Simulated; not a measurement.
C3H2F4 at 11 levels of theory: results, times and hardware

C3H2F4 (SMILES FC(F)=CC(F)F) has 9 atoms, and is taken here as neutral and with spin multiplicity 1. A run at the CCSD(T)/def2-TZVPP level (245 basis functions) needed 5.1 min, on 4 threads of an Arm Neoverse V1.

Neighbour distances: C–F 1.31 to 1.36 Å, C–C 1.32 to 1.48 Å, C–H 1.08 to 1.09 Å. Single points, run with an electronic-structure code. Hardware for each run: 4 threads of an Arm Neoverse V1.

Method      Basis                       Energy (hartree)  Correlation energy (hartree)  HOMO–LUMO gap (eV)  Dipole (D)  Wall time  Notes
LDA         def2-TZVPP (245 functions)  −511.51720        –                             5.63                –           1.2 s
BLYP-D4     def2-TZVPP (245 functions)  −515.03098        –                             5.68                –           1.9 s
B97M-V      def2-TZVPP (245 functions)  −514.94724        –                             6.40                –           9.0 s
r²SCAN-D4   def2-TZVPP (245 functions)  −514.86230        –                             6.22                1.33        4.8 s      also forces
HSE06-D4    def2-TZVPP (245 functions)  −514.55676        –                             7.33                –           3.1 s
PBE0-D4     def2-TZVPP (245 functions)  −514.57889        –                             8.12                –           2.9 s
r²SCANh-D4  def2-TZVPP (245 functions)  −514.83366        –                             7.11                –           5.5 s
PBE-QIDH    def2-TZVPP (245 functions)  −514.50383        –                             –                   –           6.0 s      7 frozen orbitals
MP2         def2-QZVPP (459 functions)  −514.32177        −1.58503                      –                   –           21 s       7 frozen orbitals
RPA@PBE     def2-TZVPP (245 functions)  −514.83759        −2.21057                      –                   –           6.0 s      7 frozen orbitals
CCSD(T)     def2-TZVPP (245 functions)  −514.23930        −1.52465                      –                   –           5.1 min    7 frozen orbitals

On like hardware and at like settings, PBE-QIDH/def2-TZVPP took about 5.0 times as long as LDA/def2-TZVPP, RPA@PBE/def2-TZVPP about 5.0 times and CCSD(T)/def2-TZVPP about 250 times. No ratio to LDA/def2-TZVPP is drawn for r²SCAN-D4/def2-TZVPP or MP2/def2-QZVPP, since the runs differ in settings.

The CCSD(T)/def2-TZVPP run was launched with:
    dft run in.yaml --threads 4 --pin off --events-out ev --progress --plain --max-ram 10444MiB

Times are wall-clock times, each measured once on a shared host, where other jobs can slow it. The times of the program are those of a development build of December 2026. Unless noted, its times include a search for a lower state from other starts. The results hold for the settings shown, and need not be converged.
